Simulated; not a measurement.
The cost of calculations on C5H11F3Ti

C5H11F3Ti has 20 atoms, and is taken here as neutral and with spin multiplicity 1. A run at the RPA@PBE/def2-TZVP level (359 basis functions) finished in 20 s, on 4 threads of an Arm Neoverse V2, building on an earlier run. Every run below took under a minute.

Neighbour distances: Ti–F 1.75 to 1.76 Å, Ti–C 2.05 Å, C–C 1.54 Å, C–H 1.11 to 1.12 Å. Single points, run with an electronic-structure code. Settings: no search from other starts. Hardware for each run: 4 threads of an Arm Neoverse V2.

Method     Basis                      Energy (hartree)  Correlation energy (hartree)  HOMO–LUMO gap (eV)  Dipole (D)  Wall time  Notes
PBE-D4     def2-TZVP (359 functions)  −1345.84066       –                             3.20                –           5.5 s      started from an earlier run
revPBE-D4  def2-TZVP (359 functions)  −1346.39022       –                             3.24                –           6.0 s      started from an earlier run
B97M-V     def2-TZVP (359 functions)  −1346.28211       –                             3.78                –           27 s       started from an earlier run
r²SCAN-D4  def2-TZVP (359 functions)  −1346.33559       –                             3.60                2.07        13 s       started from an earlier run; also forces
HF         def2-TZVP (359 functions)  −1342.87319       –                             13.33               –           9.0 s      started from an earlier run
B3LYP-D4   6-31G (121 functions)      −1346.27803       –                             5.11                –           3.1 s
PBE0-D4    def2-TZVP (359 functions)  −1345.86838       –                             5.70                –           11 s       started from an earlier run
MP2        def2-TZVP (359 functions)  −1344.87398       −2.00077                      –                   –           14 s       13 frozen orbitals; started from an earlier run
RPA@PBE    def2-TZVP (359 functions)  −1345.85972       −3.14831                      –                   –           20 s       13 frozen orbitals; started from an earlier run

No ratio to PBE-D4/def2-TZVP is drawn for the higher levels, because of different settings or a start from an earlier run.

The RPA@PBE/def2-TZVP run was launched with:
    dft run in.yaml --threads 4 --pin off --events-out ev --progress --plain --max-ram 4787MiB

Times are wall-clock times, each measured once on a host shared with other jobs, which makes it rough. The times of the program are those of a development build of December 2026. Results belong to these settings; their convergence is not shown here.
